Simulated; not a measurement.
# C2H5AlF2: results and run times by method

C2H5AlF2 has 10 atoms, and is taken here with a charge of −1 and with spin multiplicity 2. A run at the PBE0-DH/aug-cc-pVTZ level (349 basis functions) needed 62 s, on 4 threads of an Arm Neoverse V1. Every run below took under five minutes.

Neighbour distances: Al–C 1.94 to 2.02 Å, C–F 1.38 Å, Al–H 1.59 Å, C–H 1.09 to 1.10 Å. Single points, computed with an electronic-structure code. Settings: unrestricted. Hardware for each run: 4 threads of an Arm Neoverse V1.
- ωB97 (def2-SVPD, 150 functions): 10 s; energy −520.98116 hartree
- PBE0-DH (aug-cc-pVTZ, 349 functions; 9 frozen orbitals): 62 s; energy −521.01913 hartree

No cost ratio is given, since the runs differ in settings.

The PBE0-DH/aug-cc-pVTZ run was launched with `dft run in.yaml --threads 4 --pin off --events-out ev --progress --plain --max-ram 10444MiB`.

Each time is the wall time of a single run on a host shared with other jobs, which makes it rough. The times of the program are those of a development build of December 2026. Unless noted, its times include a search for a lower state from other starts. Results belong to these settings; their convergence is not shown here.
